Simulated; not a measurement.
# How long does MP2 take for W2Si8?

W2Si8 has 10 atoms, and is taken here as neutral and with spin multiplicity 5, which need not be its ground state. A run at the MP2/def2-SVP level (208 basis functions) needed 42 s, on 4 threads of an Arm Neoverse V2, building on an earlier run. Every run below took under five minutes.

Neighbour distances: W–W 2.44 Å, W–Si 2.51 to 2.94 Å, Si–Si 2.39 to 2.67 Å. Single points, run with an electronic-structure code. Settings: unrestricted; no search from other starts; core potential; started from an earlier run. Hardware for each run: 4 threads of an Arm Neoverse V2.

| Method | Basis | Energy (hartree) | Correlation energy (hartree) | Wall time | Notes |
| --- | --- | --- | --- | --- | --- |
| PBE-D4 | def2-TZVP (376 functions) | −2449.21160 | – | 29 s |  |
| r²SCAN-D4 | def2-TZVP (376 functions) | −2450.08295 | – | 79 s |  |
| B3LYP-D4 | def2-TZVP (376 functions) | −2450.36427 | – | 96 s |  |
| PBE0-D4 | def2-TZVP (376 functions) | −2449.25285 | – | 89 s |  |
| MP2 | def2-SVP (208 functions) | −2444.79037 | −1.59199 | 42 s | 40 frozen orbitals |

No ratio to PBE-D4/def2-TZVP is drawn for the higher levels, because of different settings or a start from an earlier run. ⟨S²⟩ of the unrestricted determinant reaches 7.01, against 6.00 for a pure spin state.

The MP2/def2-SVP run was launched with `dft run in.yaml --threads 4 --pin off --events-out ev --progress --plain --max-ram 6963MiB`.

Times are wall-clock times, each measured once on a host shared with other jobs, which makes it rough. The times of the program are those of a development build of December 2026. Results belong to these settings; their convergence is not shown here.
